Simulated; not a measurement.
# What r²SCAN and CCSD(T) cost for CHClFTe

CHClFTe (SMILES F[CH+][Te]Cl) has 5 atoms, and is taken here with a charge of +1 and with spin multiplicity 1. A run at the CCSD(T)/def2-TZVP level (155 basis functions) needed 2.0 min, on 1 thread of an Arm Neoverse V2. Every run below took under five minutes.

Neighbour distances: Te–Cl 2.32 Å, C–Te 2.02 Å, C–F 1.28 Å, C–H 1.11 Å. Single points, computed with an electronic-structure code. Settings: core potential. Each run used 1 thread of an Arm Neoverse V2.
- PBE0 (def2-TZVPD, 191 functions; also forces): 12 s; energy −866.23464 hartree, HOMO–LUMO gap 4.28 eV
- CCSD(T) (def2-TZVP, 155 functions; 11 frozen orbitals): 2.0 min; energy −865.20659 hartree, correlation energy −1.07216 hartree

No cost ratio is given, since the runs differ in settings.

Another geometry was used too. Neighbour distances: Te–Cl 2.26 Å, C–Te 2.01 Å, C–F 1.29 Å, C–H 1.09 Å. Single point, run with an electronic-structure code. Settings: def2-SVP (77 functions); no search from other starts; core potential. r²SCAN-D4 took 2.4 s on 1 thread of an Arm Neoverse V2. Result: energy −866.18433 hartree, HOMO–LUMO gap 2.87 eV.

The CCSD(T)/def2-TZVP run was launched with `dft run input.yaml --threads 1 --pin off --max-ram 2610MiB --events-out events.jsonl --progress --plain --runs-dir runs`.

Times are wall-clock times, each measured once on a host shared with other jobs, which makes it rough. The program was a development build of December 2026, and later builds may differ in speed. Unless noted, its times include a search for a lower state from other starts. Results belong to these settings; their convergence is not shown here.
